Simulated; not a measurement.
# GeSi3H at 2 levels of theory: results, times and hardware

GeSi3H (SMILES [H].[Si]1[Si]2[Ge][Si]12) has 5 atoms, and is taken here as neutral and with spin multiplicity 2. A run at the r²SCAN-D4/def2-SVP level (91 basis functions) took 6.0 s, on 2 threads of an AMD EPYC 7R43 (Zen 3). Every run below took under ten seconds.

Neighbour distances: Ge–Si 2.47 Å, Si–Si 2.32 to 2.57 Å. No bond of normal length joins GeSi3 and H, which come within 2.02 Å. Single points, run with an electronic-structure code. Settings: unrestricted. Each run used 2 threads of an AMD EPYC 7R43 (Zen 3).
- r²SCAN-D4 (def2-SVP, 91 functions; no search from other starts): 6.0 s; energy −2945.35338 hartree
- HF (STO-3G, 46 functions): 3.3 s; energy −2908.88553 hartree

No cost ratio is given, since the runs differ in settings.

The r²SCAN-D4/def2-SVP run was launched with `dft run input.yaml --threads 2 --pin off --max-ram 4350MiB --events-out events.jsonl --progress --plain --runs-dir runs`.

Times are wall-clock times, each measured once on a shared host, where other jobs can slow it. The times of the program are those of a development build of December 2026. Unless noted, its times include a search for a lower state from other starts. Results belong to these settings; their convergence is not shown here.
